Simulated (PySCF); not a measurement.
# The cost of calculations on C6H15BO

C6H15BO (SMILES [BH3-][O+]1CCCC1CC) has 23 atoms, and is taken here as neutral and with spin multiplicity 1. An NMR calculation at the PBE0/pcSseg-1 level (211 basis functions) needed 39 s in PySCF, on 1 thread of an Arm Neoverse V1.

Neighbour distances include: C–O 1.44 to 1.46 Å, B–O 1.62 Å, C–C 1.51 to 1.53 Å, C–H 1.10 Å. NMR calculations, computed with PySCF 2.14.0 (with in-house routines). Settings: pcSseg-1 (211 functions); density fitting. Each one ran with 1 thread of an Arm Neoverse V1.
- KT2: 59 s; mean C shielding 136.4 ppm, mean H shielding 28.83 ppm, HOMO–LUMO gap 6.12 eV
- PBE0 (continuum solvent, chloroform): 39 s; mean C shielding 138.7 ppm, mean H shielding 28.99 ppm, HOMO–LUMO gap 9.04 eV

No cost ratio is given, since the runs differ in settings.

Each time is the wall time of a single run on a host shared with other jobs, which makes it rough. The results hold for the settings shown, and need not be converged.
